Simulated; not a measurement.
# C2H2O3 at 9 levels of theory: results, times and hardware

C2H2O3 has 7 atoms, and is taken here with a charge of +1 and with spin multiplicity 2. A run at the MP2/def2-QZVPP level (340 basis functions) needed 11 s, on 4 threads of an AMD EPYC 9R45 (Zen 5). Every run below took under five minutes.

Neighbour distances: C–O 1.20 to 1.35 Å, C–H 1.10 Å. Single points, computed with an electronic-structure code. Settings: unrestricted. Hardware for each run: 4 threads of an AMD EPYC 9R45 (Zen 5).

| Method | Basis | Energy (hartree) | Correlation energy (hartree) | Wall time | Notes |
| --- | --- | --- | --- | --- | --- |
| LDA | def2-TZVPP | −300.54034 | – | 0.52 s |  |
| PBE-D4 | def2-TZVPP | −302.52328 | – | 0.84 s |  |
| r²SCAN-D4 | def2-TZVPP | −302.68707 | – | 1.6 s |  |
| B3LYP-D4 | def2-TZVPP | −302.83389 | – | 1.1 s |  |
| PBE0-D4 | def2-SVP (80 functions) | −302.14881 | – | 0.53 s |  |
| ωB97M-V | def2-TZVPP | −302.73906 | – | 2.8 s |  |
| B2PLYP | def2-TZVPP | −302.62082 | – | 2.5 s | 5 frozen orbitals |
| MP2 | def2-QZVPP (340 functions) | −302.28345 | −1.02071 | 11 s | 5 frozen orbitals |
| CCSD(T) | def2-TZVPP | −302.27150 | −1.02232 | 63 s | 5 frozen orbitals |

No ratio to PBE-D4/def2-TZVPP is drawn for the higher levels, because of different settings or searches for a lower state. The T1 diagnostic reaches 0.048, so coupled cluster is less dependable here than usual.

The MP2/def2-QZVPP run was launched with `dft run input.yaml --threads 4 --pin off --max-ram 10240MiB --backend cpu --events-out ev --progress --plain --runs-dir out`.

Times are wall-clock times, each measured once on a host shared with other jobs, which makes it rough. The program was a development build of December 2026, and later builds may differ in speed. Unless noted, its times include a search for a lower state from other starts. Results belong to these settings; their convergence is not shown here.
